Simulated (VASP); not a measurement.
What PBE and r²SCAN cost for Sn3GeP

The system is a crystal of composition Sn3GeP. A run at the r²SCAN level (5 atoms, 6×6×6 k mesh) took 19 min in VASP, with 1 MPI rank on an AMD EPYC (Zen 3).

Cell: 5 atoms, space group Cm, edges of 5.357, 5.357 and 5.434 Å, angles of 94.2°, 94.2° and 107.4°, 29.53 Å³ per atom. Single points with forces and stress, run with VASP 6.6.1. Settings: a 6×6×6 k mesh; no spin polarisation.

Method  Basis                        Gap (eV)  Pressure (GPa)  Largest force (eV/Å)  Wall time  Hardware                      Notes
PBE     PAW (Ge_d, P, Sn_d), 500 eV  none      −0.1            0.009                 3.7 min    1 MPI rank, Intel Xeon
r²SCAN  PAW (Ge_d, P, Sn_d), 550 eV  none      −1.5            0.170                 19 min     1 MPI rank, AMD EPYC (Zen 3)  also fields on a grid

No cost ratio is given, since the runs differ in hardware and settings. The time of r²SCAN includes a first step with PBE, which took 5.4 min.

Each step of the r²SCAN run was launched with:
    mpirun -np 1 vasp_std > vasp.out

Times are wall-clock times, each measured once on a shared host, where other jobs can slow it. Results belong to these settings; their convergence is not shown here.
